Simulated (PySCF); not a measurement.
# C13H10O: results and run times by method

C13H10O (SMILES O=C(c1ccccc1)c1ccccc1) has 24 atoms, and is taken here as neutral and with spin multiplicity 1. An NMR calculation at the PBE0/pcSseg-2 level (644 basis functions) needed 46 s in PySCF, on 2 threads of an AMD EPYC 7B13 (Zen 3). Every run below took under a minute.

Neighbour distances: C–O 1.21 Å, C–C 1.39 to 1.50 Å, C–H 1.09 Å. NMR calculations, computed with PySCF 2.14.0 (with in-house routines). Settings: pcSseg-2 (644 functions); density fitting. Each one ran with 2 threads of an AMD EPYC 7B13 (Zen 3).
- KT3: 27 s; mean C shielding 47.4 ppm, mean H shielding 23.71 ppm, HOMO–LUMO gap 3.17 eV
- PBE0: 46 s; mean C shielding 38.0 ppm, mean H shielding 23.28 ppm, HOMO–LUMO gap 5.33 eV

No ratio is drawn from the two times, since the runs differ in settings.

Times are wall-clock times, each measured once on a host shared with other jobs, which makes it rough. The results hold for the settings shown, and need not be converged.
